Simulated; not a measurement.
# The cost of calculations on C5H3FO2

C5H3FO2 (SMILES O=Cc1coc(F)c1) has 11 atoms, and is taken here as neutral and with spin multiplicity 1. A run at the CCSD(T)/def2-SVP level (127 basis functions) took 42 s, on 2 threads of an Arm Neoverse V2. Every run below took under a minute.

Neighbour distances: C–F 1.31 Å, C–O 1.21 to 1.36 Å, C–C 1.36 to 1.46 Å, C–H 1.09 to 1.12 Å. Single points, run with an electronic-structure code. Hardware for each run: 2 threads of an Arm Neoverse V2.
- MP2 (def2-TZVPP, 290 functions; 8 frozen orbitals): 13 s; energy −441.85500 hartree, correlation energy −1.47632 hartree
- CCSD(T) (def2-SVP, 127 functions; 8 frozen orbitals): 42 s; energy −441.11149 hartree, correlation energy −1.25324 hartree

No cost ratio is given, since the runs differ in settings.

Another geometry was used too. Neighbour distances: C–F 1.32 Å, C–O 1.20 to 1.34 Å, C–C 1.35 to 1.46 Å, C–H 1.07 to 1.11 Å. Single point, run with an electronic-structure code. Settings: def2-SVP (127 functions); no search from other starts. r²SCAN-D4 took 3.3 s on 2 threads of an Arm Neoverse V2. Result: energy −442.02728 hartree, HOMO–LUMO gap 3.84 eV.

The CCSD(T)/def2-SVP run was launched with `dft run input.yaml --threads 2 --pin off --max-ram 4350MiB --events-out events.jsonl --progress --plain --runs-dir runs`.

Times are wall-clock times, each measured once on a shared host, where other jobs can slow it. The times of the program are those of a development build of December 2026. Unless noted, its times include a search for a lower state from other starts. The results hold for the settings shown, and need not be converged.
